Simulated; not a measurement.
# Cu3O4: results and run times by method

Cu3O4 has 7 atoms, and is taken here with a charge of −1 and with spin multiplicity 1. A run at the RPA@PBE/def2-TZVPD level (304 basis functions) finished in 80 s, on 4 threads of an Intel Xeon 6975P-C (Granite Rapids), building on an earlier run. Every run below took under five minutes.

Neighbour distances: Cu–Cu 2.48 to 3.01 Å, Cu–O 1.71 to 1.81 Å. Single points, run with an electronic-structure code. Settings: no search from other starts. Hardware for each run: 4 threads of an Intel Xeon 6975P-C (Granite Rapids).

| Method | Basis | Energy (hartree) | Correlation energy (hartree) | HOMO–LUMO gap (eV) | Wall time | Notes |
| --- | --- | --- | --- | --- | --- | --- |
| PBE-D4 | def2-TZVPD (304 functions) | −5221.63759 | – | 0.23 | 4.2 s | started from an earlier run; also forces |
| B97M-V | def2-TZVPD (304 functions) | −5221.49940 | – | 0.47 | 11 s | started from an earlier run |
| r²SCAN-D4 | def2-TZVPD (304 functions) | −5222.46070 | – | 0.37 | 6.5 s | started from an earlier run |
| HF | STO-3G (74 functions) | −5156.27654 | – | 6.38 | 3.5 s |  |
| CAM-B3LYP-D4 | def2-TZVPD (304 functions) | −5222.74674 | – | 3.82 | 54 s | started from an earlier run |
| PBE0-D4 | def2-TZVPD (304 functions) | −5221.48054 | – | 2.00 | 16 s | started from an earlier run |
| B2PLYP | def2-TZVPD (304 functions) | −5221.53973 | – | – | 20 s | 31 frozen orbitals; started from an earlier run |
| MP2 | def2-TZVPD (304 functions) | −5218.60812 | −2.60695 | – | 91 s | 31 frozen orbitals; started from an earlier run |
| RPA@PBE | def2-TZVPD (304 functions) | −5219.18097 | −3.47134 | – | 80 s | 31 frozen orbitals; started from an earlier run |

No ratio to PBE-D4/def2-TZVPD is drawn for the higher levels, since the runs differ in settings. The highest filled level lies above zero in at least one run, where the extra charge is then held only by the finite basis.

The RPA@PBE/def2-TZVPD run was launched with `dft run in.yaml --threads 4 --pin off --events-out ev --progress --plain --max-ram 4787MiB`.

Times are wall-clock times, each measured once on a host shared with other jobs, which makes it rough. The program was a development build of December 2026, and later builds may differ in speed. Results belong to these settings; their convergence is not shown here.
